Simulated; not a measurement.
# GdPdBi: results and run times by method

The system is a crystal of composition GdPdBi. A relaxation of cell and atoms at the r²SCAN level (3 atoms, 12×12×12 k mesh) finished in 8.6 min, on 1 thread of an Arm Neoverse V1. Every run below took under ten minutes.

Starting cell: 3 atoms, space group F-43m, edges of 4.763 Å, angles of 60°, 25.47 Å³ per atom. Relaxations of cell and atoms, computed with an electronic-structure code. Further output: populations. Settings: a 12×12×12 k mesh; spin-polarised.

| Method | Basis | Relaxed volume (Å³/atom) | Gap (eV) | Net moment (μB) | Wall time | Hardware |
| --- | --- | --- | --- | --- | --- | --- |
| PBE | PAW, 420 eV | 25.98 | none | 7.00 | 3.2 min | 1 thread, Intel Xeon Platinum 8488C (Sapphire Rapids) |
| r²SCAN | PAW, 500 eV | 25.39 | 0.06 | 7.00 | 8.6 min | 1 thread, Arm Neoverse V1 |

No ratio is drawn from the two times, since the runs differ in hardware and settings.

The r²SCAN run was launched with `dft run input.yaml --threads 1 --pin off --max-ram 2560MiB --backend cpu --events-out ev --progress --plain --runs-dir out`.

Times are wall-clock times, each measured once on a shared host, where other jobs can slow it. The program was a development build of December 2026, and later builds may differ in speed. With spin, its times can include a search for a lower state. Gaps are read on the k mesh, which can miss the band edges. Some runs may not have reached the lowest state. Results belong to these settings; their convergence is not shown here.
